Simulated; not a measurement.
# C2H5LiO at 6 levels of theory: results, times and hardware

C2H5LiO has 9 atoms, and is taken here as neutral and with spin multiplicity 1. A run at the CCSD(T)/def2-TZVPP level (182 basis functions) needed 40 s, on 2 threads of an Arm Neoverse V2. Every run below took under a minute.

Neighbour distances: C–O 1.40 to 1.48 Å, Li–O 1.77 Å, Li–C 1.92 Å, C–H 1.09 to 1.10 Å. Single points, run with an electronic-structure code. Settings: def2-TZVPP (182 functions). Each one ran with 2 threads of an Arm Neoverse V2.
- PBE-D4: 1.5 s; energy −161.76914 hartree
- r²SCAN-D4: 2.8 s; energy −161.88710 hartree
- B3LYP-D4: 2.0 s; energy −162.00434 hartree
- PBE0-D4: 2.0 s; energy −161.78334 hartree, HOMO–LUMO gap 4.19 eV
- ωB97M-V: 7.5 s; energy −161.90306 hartree
- CCSD(T) (3 frozen orbitals): 40 s; energy −161.65951 hartree, correlation energy −0.69229 hartree

With matching settings and hardware, r²SCAN-D4 took about 1.9 times as long as PBE-D4, ωB97M-V about 5.0 times and CCSD(T) about 26 times.

The CCSD(T) run was launched with `dft run in.yaml --threads 2 --pin off --events-out ev --progress --plain --max-ram 4352MiB`.

Each time is the wall time of a single run on a host shared with other jobs, which makes it rough. The times of the program are those of a development build of December 2026. Unless noted, its times include a search for a lower state from other starts. Results belong to these settings; their convergence is not shown here.
